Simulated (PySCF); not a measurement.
# The cost of calculations on C6H3F3O

C6H3F3O (SMILES FC(F)=C(F)c1ccco1) has 13 atoms, and is taken here as neutral and with spin multiplicity 1. An NMR calculation at the PBE0/pcSseg-1 level (185 basis functions) took 21 s in PySCF, on 1 thread of an Arm Neoverse V2.

Neighbour distances: C–F 1.32 to 1.35 Å, C–O 1.34 to 1.35 Å, C–C 1.34 to 1.44 Å, C–H 1.07 Å. NMR calculations, computed with PySCF 2.14.0 (with in-house routines). Settings: density fitting. Hardware for each run: 1 thread of an Arm Neoverse V2.
- PBE (6-31G*, 146 functions): 16 s; mean C shielding 68.0 ppm, mean H shielding 25.77 ppm, HOMO–LUMO gap 3.53 eV
- PBE0 (pcSseg-1, 185 functions; also field gradients): 21 s; mean C shielding 47.9 ppm, mean H shielding 24.58 ppm, HOMO–LUMO gap 5.39 eV

No cost ratio is given, since the runs differ in settings.

Each time is the wall time of a single run on a host shared with other jobs, which makes it rough. Results belong to these settings; their convergence is not shown here.
